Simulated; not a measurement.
# SiO2: results and run times by method

The system is a periodic cell of composition SiO2. A run at the HSE06 level (3 atoms, 8×8×4 k mesh) took 2.3 min, on 1 thread of an Intel Xeon 6975P-C (Granite Rapids). Every run below took under five minutes.

Cell: 3 atoms, edges of 2.687, 2.687 and 4.834 Å, angles of 106.2°, 106.2° and 60°, 9.54 Å³ per atom. Single points, run with an electronic-structure code. Settings: plane waves to 420 eV with PAW; no spin polarisation. Each one ran with 1 thread of an Intel Xeon 6975P-C (Granite Rapids).

| Method | k mesh | Gap (eV) | Pressure (GPa) | Largest force (eV/Å) | Wall time | Notes |
| --- | --- | --- | --- | --- | --- | --- |
| PBE-D3(BJ) | 10×10×6 | 6.16 | – | – | 1.9 s | started from an earlier run; also analysis of states |
| PBEsol | 10×10×6 | 6.08 | −1.5 | 0.215 | 25 s | also forces, stress, bands on a path, DOS, Bader charges, populations and fields on a grid |
| HSE06 | 8×8×4 | 8.17 | −6.2 | 0.718 | 2.3 min | also forces, stress, bands on a path, DOS and populations |

No ratio to PBE-D3(BJ) is drawn for HSE06, since the runs differ in settings.

Starting cell: 3 atoms, space group R-3m, edges of 5.496 Å, angles of 28.2°, 10.93 Å³ per atom. Relaxation of cell and atoms, computed with an electronic-structure code. Settings: plane waves to 500 eV with PAW; a 10×10×10 k mesh; no spin polarisation. r²SCAN+rVV10 took 45 s on 2 threads of an Arm Neoverse V2. Result: relaxed volume 9.30 Å³/atom, gap 7.23 eV.

The HSE06 run was launched with `dft run input.yaml --threads 1 --pin off --max-ram 2560MiB --backend cpu --events-out ev --progress --plain --runs-dir out`.

Times are wall-clock times, each measured once on a shared host, where other jobs can slow it. The times of the program are those of a development build of December 2026. Gaps are read on the k mesh, which can miss the band edges. Results belong to these settings; their convergence is not shown here.
